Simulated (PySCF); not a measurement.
# C4H11AlSSi: results and run times by method

C4H11AlSSi (SMILES [SiH3]S[CH]1CC[CH2][AlH]1) has 18 atoms, and is taken here as neutral and with spin multiplicity 1. A TDDFT calculation at the PBE0/def2-SVPD level (243 basis functions) finished in 56 s in PySCF, on 1 thread of an Arm Neoverse V1.

Neighbour distances include: Si–S 2.11 Å, C–S 1.85 Å, Al–C 2.00 to 2.03 Å, C–C 1.54 to 1.55 Å. TDDFT calculations with polarisability, computed with PySCF 2.14.0 (with in-house routines). Settings: density fitting. Each run used 1 thread of an Arm Neoverse V1.
- PBE0 (def2-SVPD, 243 functions; 6 singlets and 2 triplets; also fields on a grid): 56 s; lowest singlet excitation 3.79 eV, HOMO–LUMO gap 4.99 eV
- ωB97X-D (MINI, 58 functions; 1 singlet and 2 triplets; Tamm–Dancoff): 5.3 s; lowest singlet excitation 4.18 eV, HOMO–LUMO gap 8.33 eV

No cost ratio is given, since the runs differ in settings.

Each time is the wall time of a single run on a shared host, where other jobs can slow it. Results belong to these settings; their convergence is not shown here.
